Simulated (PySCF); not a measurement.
C2H3NNd: results and run times by method

C2H3NNd has 7 atoms, and is taken here with a charge of +3 and with spin multiplicity 1. A run at the ωB97X level (90 basis functions) needed 5.5 s in PySCF, on 2 threads of an Arm Neoverse V1, building on an earlier run. Every run below took under ten seconds.

Neighbour distances include: Nd–N 2.19 Å, Nd–C 3.38 Å, C–N 1.19 Å, C–C 1.40 Å. Single points with forces, run with PySCF 2.14.0. Settings: Nd lcecp-1-SVP with ECP49, N def2-SVP, C def2-SVP, H def2-SVP (90 functions); density fitting; 3 f electrons in the core, outside the multiplicity; started from an earlier run. Each run used 2 threads of an Arm Neoverse V1.

Method  Energy (hartree)  HOMO–LUMO gap (eV)  Wall time
BP86    −165.40718        3.60                5.6 s
ωB97X   −165.31953        10.14               5.5 s

No ratio is drawn from the two times, because of a start from an earlier run.

The ωB97X run was launched with:
    OMP_NUM_THREADS=2 python run.py

Times are wall-clock times, each measured once on a shared host, where other jobs can slow it. Results belong to these settings; their convergence is not shown here.
